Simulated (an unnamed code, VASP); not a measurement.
How long does r²SCAN take for TiO2?

The system is a crystal of composition TiO2. A relaxation of cell and atoms at the r²SCAN+rVV10 level (3 atoms, 12×12×4 k mesh) took 25 min in VASP, with 1 MPI rank on an Intel Xeon 6975P-C (Granite Rapids).

Starting cell: 3 atoms, space group P-3m1, edges of 2.958, 2.958 and 5.118 Å, angles of 90°, 90° and 120°, 12.93 Å³ per atom. Relaxation of cell and atoms, computed with VASP 6.6.1. Settings: plane waves to 600 eV with PAW (O, Ti_sv); a 12×12×4 k mesh; no spin polarisation. r²SCAN+rVV10 took 25 min with 1 MPI rank on an Intel Xeon 6975P-C (Granite Rapids). Result: relaxed volume 11.45 Å³/atom, gap 2.91 eV.

The time of r²SCAN+rVV10 includes a first step with PBE, which took 14 s. A busy host probably lengthened the run of r²SCAN+rVV10.

Starting cell: 3 atoms, space group P-3m1, edges of 2.990, 2.990 and 5.257 Å, angles of 90°, 90° and 120°, 13.57 Å³ per atom. Relaxation of cell and atoms, computed with the unnamed code. Settings: plane waves to 420 eV with PAW; a 12×12×4 k mesh; no spin polarisation; PBE. Result: relaxed volume 14.22 Å³/atom, gap 2.66 eV.

Each step of the r²SCAN+rVV10 run was launched with:
    mpirun -np 1 vasp_std > vasp.out

Each time is the wall time of a single run on a shared host, where other jobs can slow it. The unnamed code was a development build of December 2026. Gaps are read on the k mesh, which can miss the band edges. The results hold for the settings shown, and need not be converged.
